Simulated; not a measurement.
# How long does r²SCAN take for Ge2Te3F2?

The system is a crystal of composition Ge2Te3F2. A run at the r²SCAN level (14 atoms, 4×4×4 k mesh) finished in 49 s, on 1 thread of an Intel Xeon 6975P-C (Granite Rapids). Every run below took under a minute.

Cell: 14 atoms, space group I-43m, edges of 9.059 Å, angles of 109.5°, 40.88 Å³ per atom. Single points with forces and stress, run with an electronic-structure code. Settings: no spin polarisation. Each one ran with 1 thread of an Intel Xeon 6975P-C (Granite Rapids).

| Method | Basis | k mesh | Gap (eV) | Pressure (GPa) | Largest force (eV/Å) | Wall time |
| --- | --- | --- | --- | --- | --- | --- |
| PBE | PAW, 420 eV | 2×2×2 | 1.50 | 0.0 | 0.007 | 7.5 s |
| r²SCAN | PAW, 500 eV | 4×4×4 | 1.76 | −1.3 | 0.663 | 49 s |

No cost ratio is given, since the runs differ in settings.

The r²SCAN run was launched with `dft run input.yaml --threads 1 --pin off --max-ram 2560MiB --backend cpu --events-out ev --progress --plain --runs-dir out`.

Each time is the wall time of a single run on a shared host, where other jobs can slow it. The times of the program are those of a development build of December 2026. Gaps are read on the k mesh, which can miss the band edges. The results hold for the settings shown, and need not be converged.
